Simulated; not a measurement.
Timings for KSr2Hf2: PBE and r²SCAN

The system is a crystal of composition KSr2Hf2. A run at the r²SCAN level (5 atoms, 6×6×8 k mesh) took 65 s, on 1 thread of an Intel Xeon Platinum 8488C (Sapphire Rapids).

Cell: 5 atoms, space group Cmmm, edges of 11.560, 11.560 and 3.600 Å, angles of 90°, 90° and 154.8°, 40.94 Å³ per atom. Single points with forces and stress, computed with an electronic-structure code. Settings: a 6×6×8 k mesh; no spin polarisation. Each one ran with 1 thread of an Intel Xeon Platinum 8488C (Sapphire Rapids).

Method  Basis        Gap (eV)  Pressure (GPa)  Largest force (eV/Å)  Wall time  Notes
PBE     PAW, 420 eV  none      0.0             0.002                 2.4 min    also bands on a path, DOS, Bader charges, populations and fields on a grid
r²SCAN  PAW, 500 eV  none      −0.1            0.101                 65 s

No cost ratio is given, since the runs differ in settings.

The r²SCAN run was launched with:
    dft run input.yaml --threads 1 --pin off --max-ram 2560MiB --backend cpu --events-out ev --progress --plain --runs-dir out

Each time is the wall time of a single run on a host shared with other jobs, which makes it rough. The program was a development build of December 2026, and later builds may differ in speed. Results belong to these settings; their convergence is not shown here.
